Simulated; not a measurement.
# The cost of calculations on CH7Si2

CH7Si2 (SMILES [CH][SiH3].[SiH3-]) has 10 atoms, and is taken here with a charge of −1 and with spin multiplicity 1. A run at the r²SCAN-D4/def2-SVPD level (124 basis functions) took 1.9 s, on 2 threads of an Intel Xeon at 2.7 GHz. Every run below took under ten seconds.

Neighbour distances: Si–C 1.82 Å, Si–H 1.46 to 1.49 Å, C–H 1.11 Å. No bond of normal length joins CH4Si and SiH3, which come within 6.65 Å. Single points, computed with an electronic-structure code. Each one ran with 2 threads of an Intel Xeon at 2.7 GHz.

| Method | Basis | Energy (hartree) | Wall time | Notes |
| --- | --- | --- | --- | --- |
| r²SCAN-D4 | def2-SVPD (124 functions) | −620.82514 | 1.9 s | no search from other starts |
| HF | STO-3G (30 functions) | −612.20381 | 0.16 s |  |

No cost ratio is given, since the runs differ in settings.

The r²SCAN-D4/def2-SVPD run was launched with `dft run input.yaml --threads 2 --pin off --max-ram 4350MiB --events-out events.jsonl --progress --plain --runs-dir runs`.

Each time is the wall time of a single run on a host shared with other jobs, which makes it rough. The times of the program are those of a development build of December 2026. Unless noted, its times include a search for a lower state from other starts. The results hold for the settings shown, and need not be converged.
